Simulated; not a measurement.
# What LDA and CCSD(T) cost for CH4BNO

CH4BNO (SMILES NB1CO1) has 8 atoms, and is taken here as neutral and with spin multiplicity 1. A run at the CCSD(T)/def2-TZVPP level (180 basis functions) needed 38 s, on 2 threads of an Arm Neoverse V1. Every run below took under a minute.

Neighbour distances include: C–O 1.50 Å, B–O 1.35 Å, B–N 1.38 Å, B–C 1.51 Å. Single points, computed with an electronic-structure code. Each one ran with 2 threads of an Arm Neoverse V1.

| Method | Basis | Energy (hartree) | Correlation energy (hartree) | HOMO–LUMO gap (eV) | Dipole (D) | Wall time | Notes |
| --- | --- | --- | --- | --- | --- | --- | --- |
| LDA | def2-TZVPP (180 functions) | −193.82313 | – | 6.46 | – | 1.0 s |  |
| BLYP-D4 | def2-TZVPP (180 functions) | −195.40926 | – | 6.22 | – | 1.8 s |  |
| B97M-V | def2-TZVPP (180 functions) | −195.43825 | – | 6.90 | – | 6.5 s |  |
| r²SCAN-D4 | def2-TZVPP (180 functions) | −195.34993 | – | 7.37 | 2.53 | 3.8 s | also forces |
| CAM-B3LYP-D4 | def2-TZVPP (180 functions) | −195.37551 | – | 10.74 | – | 2.4 s |  |
| HSE06-D4 | def2-TZVPP (180 functions) | −195.22327 | – | 7.80 | – | 2.3 s |  |
| PBE0-D4 | def2-TZVPP (180 functions) | −195.23370 | – | 8.57 | – | 2.0 s |  |
| B2PLYP | def2-TZVPP (180 functions) | −195.30549 | – | – | – | 3.6 s | 4 frozen orbitals |
| MP2 | def2-QZVPP (348 functions) | −195.07645 | −0.75756 | – | – | 13 s | 4 frozen orbitals |
| RPA@PBE | def2-TZVPP (180 functions) | −195.39010 | −1.12080 | – | – | 3.7 s | 4 frozen orbitals |
| CCSD(T) | def2-TZVPP (180 functions) | −195.06577 | −0.75618 | – | – | 38 s | 4 frozen orbitals |

At the same numerical settings on the same kind of machine, B2PLYP/def2-TZVPP took about 3.6 times as long as LDA/def2-TZVPP, RPA@PBE/def2-TZVPP about 3.7 times and CCSD(T)/def2-TZVPP about 38 times. No ratio to LDA/def2-TZVPP is drawn for r²SCAN-D4/def2-TZVPP or MP2/def2-QZVPP, since the runs differ in settings.

The CCSD(T)/def2-TZVPP run was launched with `dft run in.yaml --threads 2 --pin off --events-out ev --progress --plain --max-ram 4352MiB`.

Times are wall-clock times, each measured once on a shared host, where other jobs can slow it. The times of the program are those of a development build of December 2026. Unless noted, its times include a search for a lower state from other starts. Results belong to these settings; their convergence is not shown here.
